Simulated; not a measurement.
# What PBE and RPA@PBE cost for Li2BH3O

Li2BH3O (SMILES BO.[Li][Li]) has 7 atoms, and is taken here as neutral and with spin multiplicity 1. A run at the RPA@PBE/cc-pVTZ level (162 basis functions) needed 15 s, on 1 thread of an Intel Xeon at 2.5 GHz (Skylake/Cascade Lake). Every run below took under a minute.

Neighbour distances: B–O 1.35 Å, Li–Li 2.67 Å, O–H 0.96 Å, B–H 1.20 Å. No bond of normal length joins BH3O and Li2, which come within 3.32 Å. Single points, computed with an electronic-structure code. Hardware for each run: 1 thread of an Intel Xeon at 2.5 GHz (Skylake/Cascade Lake).

| Method | Basis | Energy (hartree) | Correlation energy (hartree) | Wall time | Notes |
| --- | --- | --- | --- | --- | --- |
| PBE | pcseg-1 (61 functions) | −116.70582 | – | 1.6 s |  |
| RPBE | cc-pVTZ (162 functions) | −116.96114 | – | 6.3 s |  |
| B97M-V | cc-pVTZ (162 functions) | −116.98321 | – | 20 s |  |
| HF | cc-pVTZ (162 functions) | −116.23903 | – | 2.7 s |  |
| B3LYP-D3(BJ)-ATM | cc-pVTZ (162 functions) | −116.98074 | – | 6.9 s |  |
| ωB97M-V | cc-pVTZ (162 functions) | −116.88550 | – | 21 s |  |
| B2PLYP | pcseg-1 (61 functions) | −116.74642 | – | 3.0 s | 2 frozen orbitals |
| MP2 | cc-pVTZ (162 functions) | −116.63817 | −0.39914 | 6.3 s | 2 frozen orbitals |
| RPA@PBE | cc-pVTZ (162 functions) | −116.91767 | −0.70563 | 15 s | 2 frozen orbitals |
| CCSD(T) | pcseg-1 (61 functions) | −116.48991 | −0.33208 | 3.3 s | 2 frozen orbitals |

At the same numerical settings on the same kind of machine, B97M-V/cc-pVTZ took about 3.1 times as long as RPBE/cc-pVTZ, ωB97M-V/cc-pVTZ about 3.3 times and RPA@PBE/cc-pVTZ about 2.3 times. No ratio to RPBE/cc-pVTZ is drawn for B2PLYP/pcseg-1, MP2/cc-pVTZ or CCSD(T)/pcseg-1, because of different settings or searches for a lower state.

The RPA@PBE/cc-pVTZ run was launched with `dft run in.yaml --threads 1 --pin off --max-ram 2610MiB --events-out events.jsonl --progress --plain --runs-dir runs`.

Each time is the wall time of a single run on a shared host, where other jobs can slow it. The program was a development build of December 2026, and later builds may differ in speed. Unless noted, its times include a search for a lower state from other starts. Results belong to these settings; their convergence is not shown here.
